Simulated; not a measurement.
Timings for Si2HF2: PBE, CCSD(T) and more

Si2HF2 has 5 atoms, and is taken here with a charge of −1 and with spin multiplicity 1. A run at the CCSD(T)/def2-TZVPPD level (193 basis functions) took 50 s, on 2 threads of an Arm Neoverse V2. Every run below took under a minute.

Neighbour distances: Si–Si 2.07 Å, Si–F 1.64 Å, F–H 0.96 Å. No bond of normal length joins Si2F and HF, which come within 2.49 Å. Single points, run with an electronic-structure code. Settings: def2-TZVPPD (193 functions). Hardware for each run: 2 threads of an Arm Neoverse V2.

Method     Energy (hartree)  Correlation energy (hartree)  HOMO–LUMO gap (eV)  Wall time  Notes
PBE-D4     −778.94907        –                             –                   1.6 s
r²SCAN-D4  −779.28119        –                             –                   3.7 s
B3LYP-D4   −779.46219        –                             –                   3.0 s
PBE0-D4    −778.98471        –                             3.26                2.5 s
ωB97M-V    −779.32412        –                             –                   9.0 s
CCSD(T)    −778.23187        −0.82021                      –                   50 s       12 frozen orbitals

At the same numerical settings on the same kind of machine, r²SCAN-D4 took about 2.2 times as long as PBE-D4, ωB97M-V about 5.5 times and CCSD(T) about 30 times.

The CCSD(T) run was launched with:
    dft run in.yaml --threads 2 --pin off --events-out ev --progress --plain --max-ram 4352MiB

Each time is the wall time of a single run on a host shared with other jobs, which makes it rough. The times of the program are those of a development build of December 2026. Unless noted, its times include a search for a lower state from other starts. Results belong to these settings; their convergence is not shown here.
